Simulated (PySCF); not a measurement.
# The cost of calculations on C5H3FN2

C5H3FN2 (SMILES C=CC(F)(C#N)C#N) has 11 atoms, and is taken here as neutral and with spin multiplicity 1. An NMR calculation at the PBE0/pcSseg-1 level (151 basis functions) needed 17 s in PySCF, on 1 thread of an Arm Neoverse V2. Every run below took under a minute.

Neighbour distances: C–F 1.38 Å, C–N 1.14 Å, C–C 1.32 to 1.52 Å, C–H 1.08 Å. NMR calculations, computed with PySCF 2.14.0 (with in-house routines). Settings: density fitting. Each run used 1 thread of an Arm Neoverse V2.
- BLYP (6-31G, 78 functions): 9.8 s; mean C shielding 89.5 ppm, mean H shielding 26.92 ppm, HOMO–LUMO gap 5.28 eV
- PBE0 (pcSseg-1, 151 functions; also field gradients and fields on a grid): 17 s; mean C shielding 72.1 ppm, mean H shielding 25.59 ppm, HOMO–LUMO gap 7.55 eV

No cost ratio is given, since the runs differ in settings.

Times are wall-clock times, each measured once on a shared host, where other jobs can slow it. Results belong to these settings; their convergence is not shown here.
